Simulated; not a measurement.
# Timings for CH6InO: PBE, PBE0 and more

CH6InO has 9 atoms, and is taken here as neutral and with spin multiplicity 2. A run at the PBE0-D4/def2-TZVPD level (187 basis functions) took 9.0 s, on 4 threads of an Arm Neoverse V1, building on an earlier run. Every run below took under ten seconds.

Neighbour distances: In–O 2.10 Å, C–O 1.38 Å, In–H 1.76 to 1.78 Å, C–H 1.11 Å. Single points, computed with an electronic-structure code. Settings: def2-TZVPD (187 functions); unrestricted; no search from other starts; core potential; started from an earlier run. Hardware for each run: 4 threads of an Arm Neoverse V1.

| Method | Energy (hartree) | Wall time |
| --- | --- | --- |
| PBE-D4 | −306.87022 | 3.6 s |
| r²SCAN-D4 | −307.01342 | 7.0 s |
| PBE0-D4 | −306.86585 | 9.0 s |

No ratio to PBE-D4 is drawn for r²SCAN-D4 or PBE0-D4, because of a start from an earlier run.

The PBE0-D4 run was launched with `dft run in.yaml --threads 4 --pin off --events-out ev --progress --plain --max-ram 3916MiB`.

Each time is the wall time of a single run on a shared host, where other jobs can slow it. The times of the program are those of a development build of December 2026. Results belong to these settings; their convergence is not shown here.
